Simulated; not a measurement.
Timings for TiSi15C16: PBE, HSE06 and more

The system is a supercell of composition TiSi15C16 with a charge of −1 per cell. A run at the HSE06 level (32 atoms, 1×1×1 shifted k mesh) finished in 21 s, on one NVIDIA H100 GPU and 2 threads of an AMD EPYC 7R13 (Zen 3), building on an earlier run. Every run below took under five minutes.

Cell: 32 atoms, edges of 6.188, 6.188 and 10.129 Å, angles of 90°, 90° and 120°, 10.50 Å³ per atom. Single points with forces, run with an electronic-structure code. Settings: a 1×1×1 shifted k mesh; spin-polarised; total moment held. Each run used one NVIDIA H100 GPU and 2 threads of an AMD EPYC 7R13 (Zen 3).

Method  Basis                         Gap (eV)  Largest force (eV/Å)  Net moment (μB)  Wall time  Notes
LDA     PAW (an earlier set), 420 eV  0.39      0.125                 1.00             2.8 s
PBE     PAW (an earlier set), 550 eV  0.53      0.019                 1.00             2.0 s
r²SCAN  PAW (an earlier set), 500 eV  0.79      0.236                 1.00             3.9 s
HSE06   PAW (an earlier set), 420 eV  –         0.303                 –                21 s       started from an earlier run; also populations, field gradients and analysis of states

No ratio to PBE is drawn for r²SCAN or HSE06, since the runs differ in settings. At one k point in this cell, the results of HSE06 may be off.

Another structure of this composition, at the start: 32 atoms, edges of 6.155, 6.155 and 10.077 Å, angles of 90°, 90° and 120°, 10.33 Å³ per atom. Relaxation of the atoms, run with an electronic-structure code. Further output: populations and fields on a grid. Settings: plane waves to 500 eV with PAW; a 2×2×2 k mesh; spin-polarised. r²SCAN took 3.9 min on 8 threads of an Intel Xeon at 2.5 GHz (Skylake/Cascade Lake). Result: gap 0.08 eV, net moment 0.25 μB.

The r²SCAN (relaxation) run was launched with:
    dft run input.yaml --threads 8 --pin off --max-ram 20480MiB --backend cpu --events-out ev --progress --plain --runs-dir out

Each time is the wall time of a single run on a shared host, where other jobs can slow it. Other jobs may have used the GPU too. The program was a development build of December 2026, and later builds may differ in speed. With spin, its times can include a search for a lower state. Gaps lie between the cell's highest filled and lowest empty level on the k mesh. The 1×1×1 mesh is coarse, and a denser one would cost more. Some runs may not have reached the lowest state. Results belong to these settings; their convergence is not shown here.
